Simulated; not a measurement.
Mo17InS36: results and run times by method

The system is a supercell of composition Mo17InS36 with a charge of +1 per cell. A run at the HSE06 level (54 atoms, 1×1×1 shifted k mesh) took 9.6 min, on 8 threads of an Arm Neoverse V2, building on an earlier run. Every run below took under ten minutes.

Cell: 54 atoms, edges of 9.367, 9.367 and 12.083 Å, angles of 90°, 90° and 120°, 17.00 Å³ per atom. Single points with forces, run with an electronic-structure code. Settings: a 1×1×1 shifted k mesh; spin-polarised; total moment held. Each one ran with 8 threads of an Arm Neoverse V2.

Method  Basis                         Gap (eV)  Largest force (eV/Å)  Net moment (μB)  Wall time  Notes
PBE     PAW (an earlier set), 550 eV  0.15      0.027                 2.00             41 s
r²SCAN  PAW (an earlier set), 500 eV  0.30      0.302                 2.00             52 s
HSE06   PAW (an earlier set), 420 eV  –         0.643                 –                9.6 min    started from an earlier run; also populations, field gradients and analysis of states

No ratio to PBE is drawn for r²SCAN or HSE06, since the runs differ in settings. At one k point in this cell, the results of HSE06 may be off.

The HSE06 run was launched with:
    dft run input.yaml --threads 8 --pin off --max-ram 18841MiB --backend cpu --events-out ev --progress --plain --runs-dir out

Each time is the wall time of a single run on a shared host, where other jobs can slow it. The program was a development build of December 2026, and later builds may differ in speed. With spin, its times can include a search for a lower state. Gaps lie between the cell's highest filled and lowest empty level on the k mesh. The 1×1×1 mesh is coarse, and a denser one would cost more. The results hold for the settings shown, and need not be converged.
